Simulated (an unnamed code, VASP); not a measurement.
# PbSe at 8 levels of theory: results, times and hardware

The system is a crystal of composition PbSe. A run at the G₀W₀@PBE level (4 atoms, 4×4×4 k mesh) finished in 9.7 min in the unnamed code, on 2 threads of an Arm Neoverse V1.

Cell: 4 atoms, space group Cmcm, edges of 6.366, 6.366 and 4.433 Å, angles of 90°, 90° and 140.8°, 28.42 Å³ per atom. Single points, run with the unnamed code. Settings: no spin polarisation.

| Method | Basis | k mesh | Gap (eV) | Pressure (GPa) | Largest force (eV/Å) | Wall time | Hardware | Notes |
| --- | --- | --- | --- | --- | --- | --- | --- | --- |
| PBE | PAW, 420 eV | 4×4×4 | 1.15 | 1.9 | 0.096 | 3.8 s | 4 threads, Arm Neoverse N1 | also forces, stress and fields on a grid |
| r²SCAN | PAW, 500 eV | 6×6×6 | 1.40 | 1.0 | 0.020 | 9.2 s | 4 threads, Arm Neoverse V1 | also forces, stress, bands on a path and fields on a grid |
| HSE06 | PAW, 420 eV | 4×4×4 | 1.62 | 0.6 | 0.086 | 2.0 min | 4 threads, Arm Neoverse V1 | also forces, stress, bands on a path and fields on a grid |
| PBE0 | PAW, 420 eV | 4×4×4 | 2.21 | 0.6 | 0.099 | 3.8 min | 2 threads, Arm Neoverse V1 | also forces, stress and bands on a path |
| G₀W₀@PBE | PAW, 420 eV | 4×4×4 | 1.47 | – | – | 9.7 min | 2 threads, Arm Neoverse V1 | 339 empty bands; screening to 120 eV; contour deformation |
| G₀W₀@r²SCAN | PAW, 500 eV | 4×4×4 | 1.60 | – | – | 16 min | 2 threads, Arm Neoverse V2 | 427 empty bands; screening to 140 eV; contour deformation |

No ratio to PBE is drawn for the higher levels, since the runs differ in hardware and settings. The gap is 0.47 eV wider with HSE06 than with PBE. The 1.47 eV of G₀W₀@PBE is a quasiparticle gap; its starting point has 1.15 eV.

Starting cell: 4 atoms, space group Cmcm, edges of 6.501, 6.501 and 4.450 Å, angles of 90°, 90° and 141.3°, 29.41 Å³ per atom. Relaxations of cell and atoms, computed with VASP 6.6.1. Settings: plane waves to 600 eV with PAW (Pb_d, Se); no spin polarisation.

| Method | k mesh | Relaxed volume (Å³/atom) | Gap (eV) |
| --- | --- | --- | --- |
| PBEsol | 6×6×6 | 27.65 | 0.89 |
| r²SCAN-D3(BJ) | 4×4×4 | 28.43 | 1.39 |

The G₀W₀@PBE run was launched with `dft run input.yaml --threads 2 --pin off --max-ram 2211MiB --backend cpu --events-out ev --progress --plain --runs-dir out`.

Times are wall-clock times, each measured once on a shared host, where other jobs can slow it. The times of the unnamed code are those of a development build of December 2026. Gaps are read on the k mesh, which can miss the band edges. The results hold for the settings shown, and need not be converged.
